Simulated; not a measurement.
# C4H6F2OSe at 2 levels of theory: results, times and hardware

C4H6F2OSe (SMILES C=C[Se]COC(F)F) has 14 atoms, and is taken here as neutral and with spin multiplicity 1. A run at the r²SCAN-D4/def2-SVP level (160 basis functions) needed 2.0 s, on 4 threads of an Arm Neoverse V2. Every run below took under ten seconds.

Neighbour distances include: C–Se 1.91 to 2.00 Å, C–F 1.33 to 1.36 Å, C–O 1.35 to 1.40 Å, C–C 1.32 Å. Single points, computed with an electronic-structure code. Each one ran with 4 threads of an Arm Neoverse V2.

| Method | Basis | Energy (hartree) | Wall time | Notes |
| --- | --- | --- | --- | --- |
| r²SCAN-D4 | def2-SVP (160 functions) | −2831.61934 | 2.0 s | no search from other starts |
| HF | STO-3G (59 functions) | −2796.54213 | 0.24 s |  |

No cost ratio is given, since the runs differ in settings.

The r²SCAN-D4/def2-SVP run was launched with `dft run input.yaml --threads 4 --pin off --max-ram 7830MiB --events-out events.jsonl --progress --plain --runs-dir runs`.

Each time is the wall time of a single run on a host shared with other jobs, which makes it rough. The program was a development build of December 2026, and later builds may differ in speed. Unless noted, its times include a search for a lower state from other starts. The results hold for the settings shown, and need not be converged.
